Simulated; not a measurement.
# The cost of calculations on C2H3BLi

C2H3BLi has 7 atoms, and is taken here as neutral and with spin multiplicity 2. A run at the CCSD(T)/def2-TZVPP level (154 basis functions) took 46 s, on 2 threads of an Intel Xeon Platinum 8223CL. Every run below took under a minute.

Neighbour distances include: C–C 1.36 Å, B–C 1.36 Å, Li–C 1.95 to 2.26 Å, Li–B 2.30 Å. Single points, run with an electronic-structure code. Settings: def2-TZVPP (154 functions); unrestricted. Each one ran with 2 threads of an Intel Xeon Platinum 8223CL.

| Method | Energy (hartree) | Correlation energy (hartree) | Wall time | Notes |
| --- | --- | --- | --- | --- |
| PBE-D4 | −110.17431 | – | 2.8 s |  |
| r²SCAN-D4 | −110.27496 | – | 4.0 s |  |
| B3LYP-D4 | −110.36560 | – | 3.2 s |  |
| PBE0-D4 | −110.18990 | – | 3.0 s |  |
| ωB97M-V | −110.27942 | – | 9.0 s |  |
| CCSD(T) | −110.07401 | −0.50200 | 46 s | 3 frozen orbitals |

No ratio to PBE-D4 is drawn for the higher levels, because of different settings or searches for a lower state.

The CCSD(T) run was launched with `dft run in.yaml --threads 2 --pin off --events-out ev --progress --plain --max-ram 4352MiB`.

Each time is the wall time of a single run on a host shared with other jobs, which makes it rough. The program was a development build of December 2026, and later builds may differ in speed. Unless noted, its times include a search for a lower state from other starts. Results belong to these settings; their convergence is not shown here.
